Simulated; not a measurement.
How long does HSE06 take for Al47O73?

The system is a supercell of composition Al47O73 with a charge of +2 per cell. A run at the HSE06 level (120 atoms, 1×1×1 shifted k mesh) took 57 s, on one NVIDIA GB200 GPU and 8 threads of an Arm Neoverse V2.

Cell: 120 atoms, edges of 9.548, 9.548 and 13.014 Å, angles of 90°, 90° and 120°, 8.56 Å³ per atom. Single point with forces, populations and analysis of states, run with an electronic-structure code. Settings: plane waves to 420 eV with PAW; a 1×1×1 shifted k mesh; spin-polarised; symmetry off. HSE06 took 57 s on one NVIDIA GB200 GPU and 8 threads of an Arm Neoverse V2. Result: gap 1.04 eV, largest force 1.179 eV/Å, net moment 1.00 μB.

The forces show that the atoms are well away from equilibrium.

Starting cell: 120 atoms, edges of 9.548, 9.548 and 13.014 Å, angles of 90°, 90° and 120°, 8.56 Å³ per atom. Its atoms' positions may differ from those above. Relaxation of the atoms, run with an electronic-structure code. Further output: populations. Settings: plane waves to 420 eV with PAW; a 1×1×1 shifted k mesh; spin-polarised; symmetry off. PBEsol took 22 s on one NVIDIA GB200 GPU and 8 threads of an Arm Neoverse V2. Result: gap 0.20 eV, net moment 1.00 μB.

The HSE06 run was launched with:
    dft run in.yaml --threads 8 --pin off --max-ram 118750MiB --runs-dir r --events-out ev --progress --plain --backend cuda --devices 0, --max-vram 170GiB

Each time is the wall time of a single run on a host shared with other jobs, which makes it rough. Other jobs may have used the GPU too. The program was a development build of December 2026, and later builds may differ in speed. With spin, its times can include a search for a lower state. Gaps lie between the cell's highest filled and lowest empty level on the k mesh. The 1×1×1 mesh is coarse, and a denser one would cost more. Some runs may not have reached the lowest state. The results hold for the settings shown, and need not be converged.
